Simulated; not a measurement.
# GeSiNH3O at 2 levels of theory: results, times and hardware

GeSiNH3O has 7 atoms, and is taken here as neutral and with spin multiplicity 3, which need not be its ground state. A run at the PBE0/def2-TZVPD level (201 basis functions) needed 21 s, on 2 threads of an AMD EPYC 7R43 (Zen 3).

Neighbour distances include: Ge–Si 2.63 Å, Ge–O 1.86 Å, Ge–N 1.87 Å, Si–O 1.68 Å. Single point, run with an electronic-structure code. Settings: def2-TZVPD (201 functions); unrestricted. PBE0 took 21 s on 2 threads of an AMD EPYC 7R43 (Zen 3). Result: energy −2497.78757 hartree.

Another geometry was used too. Neighbour distances include: Ge–Si 2.62 Å, Ge–O 1.88 Å, Ge–N 1.83 Å, Si–O 1.64 Å. Single point, run with an electronic-structure code. Settings: def2-SVP (93 functions); unrestricted; no search from other starts. r²SCAN-D4 took 4.2 s on 2 threads of an AMD EPYC 7R43 (Zen 3). Result: energy −2497.68002 hartree.

The PBE0/def2-TZVPD run was launched with `dft run input.yaml --threads 2 --pin off --max-ram 4350MiB --events-out events.jsonl --progress --plain --runs-dir runs`.

Times are wall-clock times, each measured once on a shared host, where other jobs can slow it. The program was a development build of December 2026, and later builds may differ in speed. Unless noted, its times include a search for a lower state from other starts. The results hold for the settings shown, and need not be converged.
